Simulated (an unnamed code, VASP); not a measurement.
# What r²SCAN cost for La2ScAs3

The system is a crystal of composition La2ScAs3. A relaxation of cell and atoms at the r²SCAN+rVV10 level (6 atoms, 4×4×4 k mesh) finished in 48 min in VASP, with 1 MPI rank on an AMD EPYC (Zen 5).

Starting cell: 6 atoms, space group R-3m, edges of 5.425 Å, angles of 79.4°, 25.40 Å³ per atom. Relaxation of cell and atoms, run with VASP 6.6.1. Settings: plane waves to 550 eV with PAW (As, La, Sc_sv); a 4×4×4 k mesh; no spin polarisation. r²SCAN+rVV10 took 48 min with 1 MPI rank on an AMD EPYC (Zen 5). Result: relaxed volume 26.74 Å³/atom, no gap.

The time of r²SCAN+rVV10 includes a first relaxation with PBE, which took 6.3 min.

Starting cell: 6 atoms, space group R-3m, edges of 5.883 Å, angles of 60.8°, 24.45 Å³ per atom. Relaxation of cell and atoms, computed with the unnamed code. Further output: fields on a grid. Settings: plane waves to 420 eV with PAW; a 4×4×4 k mesh; no spin polarisation; PBEsol. Result: relaxed volume 25.40 Å³/atom, no gap.

Each step of the r²SCAN+rVV10 run was launched with `mpirun -np 1 vasp_std > vasp.out`.

Times are wall-clock times, each measured once on a host shared with other jobs, which makes it rough. Results belong to these settings; their convergence is not shown here.
